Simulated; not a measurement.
# C4H10AlNS: results and run times by method

C4H10AlNS (SMILES CC[S+]([AlH3-])CC#N) has 17 atoms, and is taken here as neutral and with spin multiplicity 1. A run at the r²SCAN-D4/def2-SVP level (156 basis functions) finished in 2.3 s, on 4 threads of an Arm Neoverse V2.

Neighbour distances include: Al–S 2.47 Å, C–S 1.83 to 1.84 Å, C–N 1.14 Å, C–C 1.43 to 1.51 Å. Single points, computed with an electronic-structure code. Hardware for each run: 4 threads of an Arm Neoverse V2.

| Method | Basis | Energy (hartree) | Wall time | Notes |
| --- | --- | --- | --- | --- |
| r²SCAN-D4 | def2-SVP (156 functions) | −853.23257 | 2.3 s | no search from other starts |
| HF | STO-3G (53 functions) | −841.34115 | 0.20 s |  |

No cost ratio is given, since the runs differ in settings.

The r²SCAN-D4/def2-SVP run was launched with `dft run input.yaml --threads 4 --pin off --max-ram 7830MiB --events-out events.jsonl --progress --plain --runs-dir runs`.

Each time is the wall time of a single run on a host shared with other jobs, which makes it rough. The program was a development build of December 2026, and later builds may differ in speed. Unless noted, its times include a search for a lower state from other starts. The results hold for the settings shown, and need not be converged.
